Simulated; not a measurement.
# How long does MP2 take for C8H20O3Si?

C8H20O3Si (SMILES CCCCCCCC[Si](O)(O)O) has 32 atoms, and is taken here as neutral and with spin multiplicity 1. A run at the MP2/def2-SVP level (272 basis functions) finished in 8.0 s, on 4 threads of an Arm Neoverse V2, building on an earlier run. Every run below took under a minute.

Neighbour distances include: Si–O 1.67 to 1.68 Å, Si–C 1.88 Å, C–C 1.53 to 1.54 Å, O–H 0.97 Å. Single points, run with an electronic-structure code. Settings: no search from other starts; started from an earlier run. Hardware for each run: 4 threads of an Arm Neoverse V2.
- PBE-D4 (def2-SVP, 272 functions): 4.0 s; energy −830.91374 hartree, HOMO–LUMO gap 6.67 eV
- r²SCAN-D4 (def2-TZVP, 498 functions): 16 s; energy −832.13816 hartree, HOMO–LUMO gap 7.32 eV
- PBE0-D4 (def2-SVP, 272 functions): 8.0 s; energy −831.01120 hartree, HOMO–LUMO gap 9.11 eV
- MP2 (def2-SVP, 272 functions; 16 frozen orbitals): 8.0 s; energy −829.59296 hartree, correlation energy −1.80906 hartree

No ratio to PBE-D4/def2-SVP is drawn for r²SCAN-D4/def2-TZVP, PBE0-D4/def2-SVP or MP2/def2-SVP, because of different settings or a start from an earlier run.

The MP2/def2-SVP run was launched with `dft run in.yaml --threads 4 --pin off --events-out ev --progress --plain --max-ram 6963MiB`.

Each time is the wall time of a single run on a host shared with other jobs, which makes it rough. The program was a development build of December 2026, and later builds may differ in speed. Results belong to these settings; their convergence is not shown here.
